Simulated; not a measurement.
Timings for CH3FNSi: B3LYP and r²SCAN

CH3FNSi (SMILES N=C[SiH-]F) has 7 atoms, and is taken here with a charge of −1 and with spin multiplicity 1. A geometry optimisation at the r²SCAN-D4/def2-SVP level (75 basis functions) finished in 60 s, on 1 thread of an Intel Xeon Platinum 8488C (Sapphire Rapids).

Neighbour distances at the start include: Si–F 1.70 Å, Si–C 1.84 Å, C–N 1.30 Å, Si–H 1.49 Å. Geometry optimisations, computed with an electronic-structure code.

Method     Basis                    Energy (hartree)  Wall time  Hardware
r²SCAN-D4  def2-SVP (75 functions)  −483.66097        60 s       1 thread, Intel Xeon Platinum 8488C (Sapphire Rapids)
B3LYP-D4   STO-3G (27 functions)    −477.82262        29 s       1 thread, Intel Xeon at 2.7 GHz

No cost ratio is given, since the runs differ in hardware and settings.

The r²SCAN-D4/def2-SVP run was launched with:
    dft run input.yaml --threads 1 --pin off --max-ram 2048MiB --backend cpu --events-out ev --progress --plain --runs-dir out

Times are wall-clock times, each measured once on a shared host, where other jobs can slow it. The times of the program are those of a development build of December 2026. Unless noted, its times include a search for a lower state from other starts. The results hold for the settings shown, and need not be converged.
